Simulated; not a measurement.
# The cost of calculations on BH3O2F

BH3O2F has 7 atoms, and is taken here as neutral and with spin multiplicity 2. A geometry optimisation at the B3LYP-D4/def2-SVP level (71 basis functions) took 29 s, on 2 threads of an Intel Xeon 6975P-C (Granite Rapids). Every run below took under a minute.

Neighbour distances at the start: B–O 1.35 to 1.37 Å, F–H 0.94 Å, O–H 0.96 Å. No bond of normal length joins BH2O2 and HF, which come within 1.89 Å. Geometry optimisation, computed with an electronic-structure code. Settings: def2-SVP (71 functions); unrestricted. B3LYP-D4 took 29 s on 2 threads of an Intel Xeon 6975P-C (Granite Rapids). Result: energy −276.76892 hartree, dipole 4.36 D.

Neighbour distances at the start: B–O 1.34 Å, F–H 0.91 Å, O–H 0.94 Å. No bond of normal length joins BH2O2 and HF, which come within 2.53 Å. Geometry optimisation, computed with an electronic-structure code. Settings: def2-SVP (71 functions); unrestricted. HF took 45 s on 1 thread of an Arm Neoverse V2. Result: energy −275.42957 hartree, dipole 4.75 D.

The B3LYP-D4 run was launched with `dft run input.yaml --threads 2 --pin off --max-ram 3072MiB --backend cpu --events-out ev --progress --plain --runs-dir out`.

Times are wall-clock times, each measured once on a shared host, where other jobs can slow it. The times of the program are those of a development build of December 2026. Unless noted, its times include a search for a lower state from other starts. Results belong to these settings; their convergence is not shown here.
